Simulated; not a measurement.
C6H18InN3 at 11 levels of theory: results, times and hardware

C6H18InN3 (SMILES C[N](C)[In]([N](C)C)[N](C)C) has 28 atoms, and is taken here as neutral and with spin multiplicity 1. A run at the CCSD(T)/def2-TZVPP level (581 basis functions) took 9.2 min, on one NVIDIA H100 GPU and 4 threads of an AMD EPYC 7R13 (Zen 3). Every run below took under ten minutes.

Neighbour distances: In–N 2.02 Å, C–N 1.44 Å, C–H 1.09 to 1.10 Å. Single points, computed with an electronic-structure code. Settings: core potential. Hardware for each run: one NVIDIA H100 GPU and 4 threads of an AMD EPYC 7R13 (Zen 3).

Method      Basis                        Energy (hartree)  Correlation energy (hartree)  HOMO–LUMO gap (eV)  Dipole (D)  Wall time  Notes
LDA         def2-TZVPP (581 functions)   −590.05775        –                             2.71                –           4.0 s
revPBE-D4   def2-TZVPP (581 functions)   −593.97050        –                             2.92                –           4.0 s
B97M-V      def2-TZVPP (581 functions)   −593.95875        –                             3.18                –           8.0 s
r²SCAN-D4   def2-TZVPP (581 functions)   −593.81316        –                             3.24                0.49        6.0 s      also forces
HSE06-D4    def2-TZVPP (581 functions)   −593.48607        –                             4.19                –           3.8 s
PBE0-D4     def2-TZVPP (581 functions)   −593.51245        –                             4.96                –           4.9 s
r²SCANh-D4  def2-TZVPP (581 functions)   −593.78177        –                             4.03                –           5.0 s
B2PLYP      def2-TZVPP (581 functions)   −593.40466        –                             –                   –           8.0 s      13 frozen orbitals
MP2         def2-QZVPP (1135 functions)  −592.66059        −2.29568                      –                   –           16 s       13 frozen orbitals
RPA@PBE     def2-TZVPP (581 functions)   −593.43786        −3.21562                      –                   –           6.0 s      13 frozen orbitals
CCSD(T)     def2-TZVPP (581 functions)   −592.49564        −2.15228                      –                   –           9.2 min    13 frozen orbitals

No ratio to LDA/def2-TZVPP is drawn for the higher levels, because of different settings or a GPU on a shared host.

The CCSD(T)/def2-TZVPP run was launched with:
    dft run in.yaml --threads 4 --pin off --events-out ev --progress --plain --max-ram 63488MiB --backend cuda --devices 0, --max-vram 37GiB

Each time is the wall time of a single run on a shared host, where other jobs can slow it. Other jobs may have used the GPU too. The program was a development build of December 2026, and later builds may differ in speed. Unless noted, its times include a search for a lower state from other starts. Results belong to these settings; their convergence is not shown here.
